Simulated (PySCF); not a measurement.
The cost of calculations on CH12B4

CH12B4 has 17 atoms, and is taken here as neutral and with spin multiplicity 1. An NMR calculation at the PBE0/pcSseg-1 level (145 basis functions) finished in 13 s in PySCF, on 1 thread of an Arm Neoverse V2.

Neighbour distances: B–C 1.62 Å, B–B 1.71 to 1.95 Å, C–H 1.09 Å, B–H 1.17 to 1.42 Å. NMR calculation, run with PySCF 2.14.0 (with in-house routines). Settings: pcSseg-1 (145 functions); density fitting. PBE0 took 13 s on 1 thread of an Arm Neoverse V2. Result: mean C shielding 181.3 ppm, mean H shielding 30.44 ppm, HOMO–LUMO gap 7.98 eV.

Another geometry was used too. Neighbour distances: B–C 1.62 Å, B–B 1.71 to 1.94 Å, C–H 1.09 Å, B–H 1.17 to 1.42 Å. NMR calculation, computed with PySCF 2.14.0 (with in-house routines). Settings: pcSseg-1 (145 functions); density fitting; continuum solvent, dichloromethane. BHandHLYP took 15 s on 1 thread of an Arm Neoverse V1. Result: mean C shielding 181.5 ppm, mean H shielding 30.76 ppm, HOMO–LUMO gap 10.41 eV.

Times are wall-clock times, each measured once on a shared host, where other jobs can slow it. Results belong to these settings; their convergence is not shown here.
